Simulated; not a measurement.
# How long does PBE0 take for C4H10BF?

C4H10BF (SMILES CB(C)C(C)F) has 16 atoms, and is taken here as neutral and with spin multiplicity 1. A geometry optimisation at the PBE0-D4/STO-3G level (40 basis functions) needed 79 s, on 1 thread of an Arm Neoverse V1.

Neighbour distances at the start: C–F 1.40 Å, C–C 1.60 Å, B–C 1.57 to 1.60 Å, C–H 1.05 to 1.17 Å. Geometry optimisations, computed with an electronic-structure code.

| Method | Basis | Energy (hartree) | Dipole (D) | Wall time | Hardware | Notes |
| --- | --- | --- | --- | --- | --- | --- |
| PBE | def2-SVP (134 functions) | −282.56559 | 1.71 | 33 s | 2 threads, Arm Neoverse V2 |  |
| PBE0-D4 | STO-3G (40 functions) | −279.22380 | 1.15 | 79 s | 1 thread, Arm Neoverse V1 | unrestricted |

No cost ratio is given, since the runs differ in hardware and settings.

The PBE0-D4/STO-3G run was launched with `dft run input.yaml --threads 1 --pin off --max-ram 2048MiB --backend cpu --events-out ev --progress --plain --runs-dir out`.

Each time is the wall time of a single run on a shared host, where other jobs can slow it. The program was a development build of December 2026, and later builds may differ in speed. Unless noted, its times include a search for a lower state from other starts. The results hold for the settings shown, and need not be converged.
